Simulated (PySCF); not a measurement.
# The cost of calculations on C4H2Mg

C4H2Mg has 7 atoms, and is taken here with a charge of +2 and with spin multiplicity 1. A run at the PBE0-D3(BJ)/def2-TZVPD level (201 basis functions) needed 9.6 s in PySCF, on 1 thread of an Arm Neoverse N1. Every run below took under a minute.

Neighbour distances: Mg–C 2.10 Å, C–C 1.23 to 1.33 Å, C–H 1.09 to 1.11 Å. Single points, run with PySCF 2.14.0 (with in-house routines). Settings: density fitting. Hardware for each run: 1 thread of an Arm Neoverse N1.
- M06-2X (def2-TZVP, 168 functions): 16 s; energy −352.82628 hartree, HOMO–LUMO gap 5.31 eV
- PBE0-D3(BJ) (def2-TZVPD, 201 functions): 9.6 s; energy −352.62382 hartree, HOMO–LUMO gap 3.50 eV

No cost ratio is given, since the runs differ in settings.

Times are wall-clock times, each measured once on a host shared with other jobs, which makes it rough. The results hold for the settings shown, and need not be converged.
